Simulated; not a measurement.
# C3H5ClTe: results and run times by method

C3H5ClTe (SMILES ClC1([TeH])CC1) has 10 atoms, and is taken here as neutral and with spin multiplicity 1. A run at the CCSD(T)/def2-TZVPP level (255 basis functions) finished in 71 s, on 4 threads of an Intel Xeon 6975P-C (Granite Rapids). Every run below took under five minutes.

Neighbour distances include: C–Te 2.12 Å, C–Cl 1.76 Å, C–C 1.49 to 1.50 Å, Te–H 1.66 Å. Single points, run with an electronic-structure code. Settings: core potential. Each one ran with 4 threads of an Intel Xeon 6975P-C (Granite Rapids).

| Method | Basis | Energy (hartree) | Correlation energy (hartree) | HOMO–LUMO gap (eV) | Dipole (D) | Wall time | Notes |
| --- | --- | --- | --- | --- | --- | --- | --- |
| LDA | def2-TZVPP (255 functions) | −842.59595 | – | 3.47 | – | 1.1 s |  |
| revPBE-D4 | def2-TZVPP (255 functions) | −845.51972 | – | 3.51 | – | 1.8 s |  |
| B97M-V | def2-TZVPP (255 functions) | −845.43886 | – | 3.90 | – | 6.0 s |  |
| r²SCAN-D4 | def2-TZVPP (255 functions) | −845.56697 | – | 3.90 | 1.76 | 3.4 s | also forces |
| HSE06-D4 | def2-TZVPP (255 functions) | −845.27211 | – | 4.61 | – | 3.2 s |  |
| LC-ωPBE | def2-TZVPP (255 functions) | −845.39649 | – | 10.11 | – | 2.1 s |  |
| PBE0-D4 | def2-TZVPP (255 functions) | −845.28930 | – | 5.38 | – | 2.5 s |  |
| PBE-QIDH | def2-TZVPP (255 functions) | −845.01681 | – | – | – | 5.5 s | 12 frozen orbitals |
| MP2 | def2-QZVPP (473 functions) | −844.40803 | −1.37348 | – | – | 18 s | 12 frozen orbitals |
| RPA@PBE | def2-TZVPP (255 functions) | −844.68957 | −1.72866 | – | – | 4.4 s | 12 frozen orbitals |
| CCSD(T) | def2-TZVPP (255 functions) | −844.23448 | −1.21993 | – | – | 71 s | 12 frozen orbitals |

With matching settings and hardware, PBE-QIDH/def2-TZVPP took about 5.0 times as long as LDA/def2-TZVPP, RPA@PBE/def2-TZVPP about 4.0 times and CCSD(T)/def2-TZVPP about 65 times. No ratio to LDA/def2-TZVPP is drawn for r²SCAN-D4/def2-TZVPP or MP2/def2-QZVPP, since the runs differ in settings.

The CCSD(T)/def2-TZVPP run was launched with `dft run in.yaml --threads 4 --pin off --events-out ev --progress --plain --max-ram 10444MiB`.

Times are wall-clock times, each measured once on a shared host, where other jobs can slow it. The times of the program are those of a development build of December 2026. Unless noted, its times include a search for a lower state from other starts. Results belong to these settings; their convergence is not shown here.
